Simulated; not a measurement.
# How long does CCSD(T) take for SiH3SO?

SiH3SO has 6 atoms, and is taken here with a charge of +1 and with spin multiplicity 1. A run at the CCSD(T)/def2-TZVPP level (157 basis functions) took 15 s, on 2 threads of an Arm Neoverse V1. Every run below took under a minute.

Neighbour distances include: Si–S 2.03 Å, Si–O 1.57 Å, S–H 1.35 Å, Si–H 1.47 Å. Single points, computed with an electronic-structure code. Settings: def2-TZVPP (157 functions). Each one ran with 2 threads of an Arm Neoverse V1.
- PBE-D4: 1.4 s; energy −764.14769 hartree
- r²SCAN-D4: 3.0 s; energy −764.45541 hartree
- B3LYP-D4: 1.9 s; energy −764.58970 hartree
- PBE0-D4: 1.9 s; energy −764.20509 hartree, HOMO–LUMO gap 6.78 eV
- ωB97M-V: 6.0 s; energy −764.47899 hartree
- CCSD(T) (11 frozen orbitals): 15 s; energy −763.49809 hartree, correlation energy −0.56378 hartree

On like hardware and at like settings, r²SCAN-D4 took about 2.1 times as long as PBE-D4, ωB97M-V about 4.3 times and CCSD(T) about 10 times.

The CCSD(T) run was launched with `dft run in.yaml --threads 2 --pin off --events-out ev --progress --plain --max-ram 4352MiB`.

Each time is the wall time of a single run on a host shared with other jobs, which makes it rough. The program was a development build of December 2026, and later builds may differ in speed. Unless noted, its times include a search for a lower state from other starts. The results hold for the settings shown, and need not be converged.
